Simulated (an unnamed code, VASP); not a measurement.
# Pd2TeSe5: results and run times by method

The system is a periodic cell of composition Pd2TeSe5. A run at the r²SCAN level (8 atoms, 6×6×6 k mesh) needed 3.4 min in the unnamed code, on 1 thread of an Arm Neoverse V2.

Starting cell: 8 atoms, space group P1, edges of 5.876, 6.046 and 6.304 Å, angles of 88.1°, 86.8° and 82°, 27.67 Å³ per atom. Relaxation of cell and atoms, computed with VASP 6.6.1. Settings: plane waves to 500 eV with PAW (Pd, Se, Te); a 4×4×4 k mesh; no spin polarisation; PBE. Result: relaxed volume 27.53 Å³/atom, no gap.

Another cell: 8 atoms, space group P-1, edges of 6.153, 5.877 and 6.163 Å, angles of 89.6°, 89.6° and 82.7°, 27.63 Å³ per atom. Single point with forces and stress, computed with the unnamed code. Settings: plane waves to 500 eV with PAW; a 6×6×6 k mesh; no spin polarisation. r²SCAN took 3.4 min on 1 thread of an Arm Neoverse V2. Result: no gap, pressure −1.4 GPa, largest force 0.256 eV/Å.

The r²SCAN run was launched with `dft run input.yaml --threads 1 --pin off --max-ram 2560MiB --backend cpu --events-out ev --progress --plain --runs-dir out`.

Times are wall-clock times, each measured once on a host shared with other jobs, which makes it rough. The unnamed code was a development build of December 2026, and later builds may differ in speed. Results belong to these settings; their convergence is not shown here.
